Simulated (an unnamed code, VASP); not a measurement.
What PBE and HSE06 cost for GeSi

The system is a crystal of composition GeSi. A run at the HSE06 level (4 atoms, 6×6×2 k mesh) needed 67 min in VASP, with 1 MPI rank on an Intel Xeon Platinum 8259CL (Cascade Lake).

Cell: 4 atoms, space group P6_3/mmc, edges of 4.181, 4.181 and 5.521 Å, angles of 90°, 90° and 120°, 20.90 Å³ per atom. Single points with forces and stress, run with VASP 6.6.1. Settings: plane waves to 520 eV with PAW (Ge_d, Si); no spin polarisation.

Method  k mesh  Gap (eV)  Pressure (GPa)  Wall time  Hardware                                               Notes
PBE     6×6×4   none      1.9             32 s       1 MPI rank, Intel Xeon Platinum 8259CL (Cascade Lake)  also fields on a grid
r²SCAN  6×6×4   none      0.0             65 s       1 MPI rank, Intel Xeon 6975P-C (Granite Rapids)
HSE06   6×6×2   none      1.3             67 min     1 MPI rank, Intel Xeon Platinum 8259CL (Cascade Lake)

No ratio to PBE is drawn for r²SCAN or HSE06, since the runs differ in hardware or settings. The times of r²SCAN and HSE06 include a first step with PBE, which took 17 s and 20 s.

Starting cell: 4 atoms, space group P6_3/mmc, edges of 4.235, 4.235 and 5.517 Å, angles of 90°, 90° and 120°, 21.42 Å³ per atom. Relaxation of cell and atoms, computed with the unnamed code. Settings: plane waves to 500 eV with PAW; a 6×6×4 k mesh; no spin polarisation; r²SCAN. Result: relaxed volume 20.90 Å³/atom, no gap.

Each step of the HSE06 run was launched with:
    mpirun -np 1 vasp_std > vasp.out

Times are wall-clock times, each measured once on a shared host, where other jobs can slow it. The 6×6×2 mesh is coarse, and a denser one would cost more. The results hold for the settings shown, and need not be converged.
